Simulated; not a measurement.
# C2H7AsO at 3 levels of theory: results, times and hardware

C2H7AsO has 11 atoms, and is taken here with a charge of +1 and with spin multiplicity 2. A run at the PBE0-D4/def2-TZVP level (183 basis functions) finished in 4.8 s, on 4 threads of an Arm Neoverse V1, building on an earlier run. Every run below took under ten seconds.

Neighbour distances include: As–O 1.82 Å, C–O 1.42 Å, C–C 1.51 Å, As–H 1.52 to 1.54 Å. Single points, run with an electronic-structure code. Settings: def2-TZVP (183 functions); unrestricted; no search from other starts; started from an earlier run. Each one ran with 4 threads of an Arm Neoverse V1.

| Method | Energy (hartree) | Wall time |
| --- | --- | --- |
| PBE-D4 | −2390.71323 | 2.9 s |
| r²SCAN-D4 | −2391.13659 | 6.5 s |
| PBE0-D4 | −2390.78042 | 4.8 s |

No ratio to PBE-D4 is drawn for r²SCAN-D4 or PBE0-D4, because of a start from an earlier run.

The PBE0-D4 run was launched with `dft run in.yaml --threads 4 --pin off --events-out ev --progress --plain --max-ram 3916MiB`.

Each time is the wall time of a single run on a shared host, where other jobs can slow it. The times of the program are those of a development build of December 2026. Results belong to these settings; their convergence is not shown here.
